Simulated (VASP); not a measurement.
# Timings for Zn8Ga3Al13O32: PBEsol and HSE06

The system is a periodic cell of composition Zn8Ga3Al13O32. A run at the HSE06 level (56 atoms, 1×1×1 k mesh) needed 26 min in VASP, with 1 MPI rank on an Intel Xeon Platinum 8481C (Sapphire Rapids).

Cell: 56 atoms, edges of 8.138 Å, angles of 90°, 9.63 Å³ per atom. Single points with forces and stress, run with VASP 6.6.1. Settings: plane waves to 520 eV with PAW (Al, Ga_d, O, Zn); no spin polarisation.

| Method | k mesh | Gap (eV) | Pressure (GPa) | Largest force (eV/Å) | Wall time | Hardware | Notes |
| --- | --- | --- | --- | --- | --- | --- | --- |
| PBEsol | 1×1×1 shifted | 4.68 | 0.5 | 0.079 | 33 min | 1 MPI rank, AMD EPYC 7R43 (Zen 3) | symmetry off; also fields on a grid |
| HSE06 | 1×1×1 | 5.64 | −0.6 | 0.321 | 26 min | 1 MPI rank, Intel Xeon Platinum 8481C (Sapphire Rapids) | PRECFOCK = Fast |

No ratio is drawn from the two times, since the runs differ in hardware and settings. The time of HSE06 includes a first step with PBE, which took 4.7 min.

Each step of the HSE06 run was launched with `mpirun -np 1 vasp_gam > vasp.out`.

Times are wall-clock times, each measured once on a host shared with other jobs, which makes it rough. Gaps are read on the k mesh, which can miss the band edges. The 1×1×1 mesh is coarse, and a denser one would cost more. The results hold for the settings shown, and need not be converged.
